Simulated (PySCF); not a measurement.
# C4H6B2O at 5 levels of theory: results, times and hardware

C4H6B2O (SMILES BOBC#CC=C) has 13 atoms, and is taken here as neutral and with spin multiplicity 1. An NMR calculation at the B3LYP/pcSseg-1 level (149 basis functions) took 13 s in PySCF, on 1 thread of an Arm Neoverse V1. Every run below took under a minute.

Neighbour distances include: B–O 1.33 to 1.34 Å, C–C 1.22 to 1.42 Å, B–C 1.52 Å, C–H 1.09 to 1.10 Å. NMR calculations, run with PySCF 2.14.0 (with in-house routines). Settings: pcSseg-1 (149 functions); density fitting. Each one ran with 1 thread of an Arm Neoverse V1.

| Method | Mean C shielding (ppm) | Mean H shielding (ppm) | HOMO–LUMO gap (eV) | Wall time |
| --- | --- | --- | --- | --- |
| LDA | 53.9 | 24.95 | 3.62 | 16 s |
| PBE | 59.9 | 25.48 | 3.67 | 20 s |
| B3LYP | 59.2 | 25.82 | 5.19 | 13 s |
| PBE0 | 63.8 | 25.59 | 5.60 | 13 s |
| WP04 | 55.7 | 26.41 | 4.72 | 14 s |

With matching settings and hardware, PBE0 took about 0.66 times as long as PBE. A ratio under one can come from fewer iterations or a quieter host.

Times are wall-clock times, each measured once on a host shared with other jobs, which makes it rough. Results belong to these settings; their convergence is not shown here.
